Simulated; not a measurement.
# The cost of calculations on C2H4AlSi

C2H4AlSi has 8 atoms, and is taken here with a charge of −1 and with spin multiplicity 1. A run at the CCSD(T)/def2-TZVPPD level (238 basis functions) finished in 8.3 min, on 2 threads of an Arm Neoverse V2. Every run below took under ten minutes.

Neighbour distances include: Al–Si 2.33 Å, Si–C 1.93 Å, Al–C 1.94 Å, C–C 1.34 Å. Single points, run with an electronic-structure code. Settings: def2-TZVPPD (238 functions). Each one ran with 2 threads of an Arm Neoverse V2.
- PBE-D4: 3.2 s; energy −610.14363 hartree
- r²SCAN-D4: 6.0 s; energy −610.42120 hartree
- B3LYP-D4: 4.2 s; energy −610.58077 hartree
- PBE0-D4: 3.8 s; energy −610.19254 hartree, HOMO–LUMO gap 2.95 eV
- ωB97M-V: 14 s; energy −610.43792 hartree
- CCSD(T) (12 frozen orbitals): 8.3 min; energy −609.45811 hartree, correlation energy −0.60527 hartree

On like hardware and at like settings, r²SCAN-D4 took about 1.9 times as long as PBE-D4, ωB97M-V about 4.2 times and CCSD(T) about 160 times.

The CCSD(T) run was launched with `dft run in.yaml --threads 2 --pin off --events-out ev --progress --plain --max-ram 4352MiB`.

Each time is the wall time of a single run on a host shared with other jobs, which makes it rough. The times of the program are those of a development build of December 2026. Unless noted, its times include a search for a lower state from other starts. The results hold for the settings shown, and need not be converged.
